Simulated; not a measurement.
# What PBE and CCSD(T) cost for LiAs

LiAs has 2 atoms, and is taken here as neutral and with spin multiplicity 5, which need not be its ground state. A run at the CCSD(T)/def2-QZVPP level (124 basis functions) finished in 13 s, on 1 thread of an Intel Xeon Platinum 8488C (Sapphire Rapids).

Neighbour distances: Li–As 2.42 Å. Single points, run with an electronic-structure code. Settings: def2-QZVPP (124 functions). Hardware for each run: 1 thread of an Intel Xeon Platinum 8488C (Sapphire Rapids).

| Method | Energy (hartree) | Correlation energy (hartree) | Wall time | Notes |
| --- | --- | --- | --- | --- |
| BLYP | −2243.37032 | – | 2.0 s | unrestricted |
| PBE | −2242.96538 | – | 1.9 s | unrestricted |
| B97M-V | −2242.92896 | – | 6.0 s | unrestricted |
| r²SCAN | −2243.30831 | – | 3.6 s | unrestricted |
| HF | −2241.64766 | – | 1.9 s | unrestricted |
| B3LYP | −2243.37069 | – | 2.4 s | unrestricted |
| PBE0 | −2243.03543 | – | 2.4 s | unrestricted |
| ωB97M-V | −2243.18649 | – | 7.0 s | unrestricted |
| B2PLYP | −2242.89688 | – | 4.7 s | 15 frozen orbitals; unrestricted |
| CCSD(T) | −2241.74447 | −0.09805 | 13 s | 15 frozen orbitals; restricted open-shell |

No ratio to PBE is drawn for the higher levels, because of different settings or searches for a lower state.

The CCSD(T) run was launched with `dft run in.yaml --threads 1 --pin off --events-out ev --progress --plain --max-ram 2393MiB`.

Times are wall-clock times, each measured once on a shared host, where other jobs can slow it. The times of the program are those of a development build of December 2026. Unless noted, its times include a search for a lower state from other starts. The results hold for the settings shown, and need not be converged.
